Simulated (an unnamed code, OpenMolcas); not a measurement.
# C10H7Cl: r²SCAN and PBE0

C10H7Cl (SMILES Clc1cccc2ccccc12) has 18 atoms, and is taken here as neutral and with spin multiplicity 3, which need not be its ground state. A run at the PBE0/6-31G level (117 basis functions) needed 70 s in OpenMolcas, on 1 thread of an Arm Neoverse V1.

Neighbour distances: C–Cl 1.73 Å, C–C 1.37 to 1.42 Å, C–H 1.08 Å. Single point, computed with OpenMolcas 26.06. Settings: 6-31G (117 functions); unrestricted. PBE0 took 70 s on 1 thread of an Arm Neoverse V1. Result: energy −844.64361 hartree, dipole 1.69 D.

Neighbour distances: C–Cl 1.73 Å, C–C 1.37 to 1.42 Å, C–H 1.08 Å. Single point, computed with the unnamed code. Settings: def2-SVP (193 functions); unrestricted; no search from other starts; r²SCAN-D4. Result: energy −844.71551 hartree.

The PBE0/6-31G run was launched with `pymolcas job.inp > job.log`.

Each time is the wall time of a single run on a shared host, where other jobs can slow it. Results belong to these settings; their convergence is not shown here.
